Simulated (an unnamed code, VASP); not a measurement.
# What r²SCAN cost for Hf8

The system is an interface cell of composition Hf8. A relaxation of the atoms and part of the cell at the r²SCAN+rVV10 level (8 atoms, 21×21×5 k mesh) finished in 4.4 min in the unnamed code, on 4 threads of an Intel Xeon 6975P-C (Granite Rapids).

Starting cell: 8 atoms, edges of 3.186, 3.186 and 20.099 Å, angles of 90°, 90° and 120°. Relaxation of the atoms and part of the cell, run with the unnamed code. Settings: plane waves to 500 eV with PAW (an earlier set); a 21×21×5 k mesh; no spin polarisation. r²SCAN+rVV10 took 4.4 min on 4 threads of an Intel Xeon 6975P-C (Granite Rapids). Result: no gap.

Another structure of this composition: 8 atoms, edges of 3.207, 3.207 and 20.347 Å, angles of 90°, 90° and 120°. Single point with forces and stress, computed with VASP 6.6.1. Settings: plane waves to 400 eV with PAW (Hf_pv); a 24×24×6 k mesh; no spin polarisation; PBE. Result: no gap.

The r²SCAN+rVV10 run was launched with `dft run input.yaml --threads 4 --pin off --max-ram 10240MiB --backend cpu --events-out ev --progress --plain --runs-dir out`.

Times are wall-clock times, each measured once on a shared host, where other jobs can slow it. The unnamed code was a development build of December 2026, and later builds may differ in speed. Results belong to these settings; their convergence is not shown here.
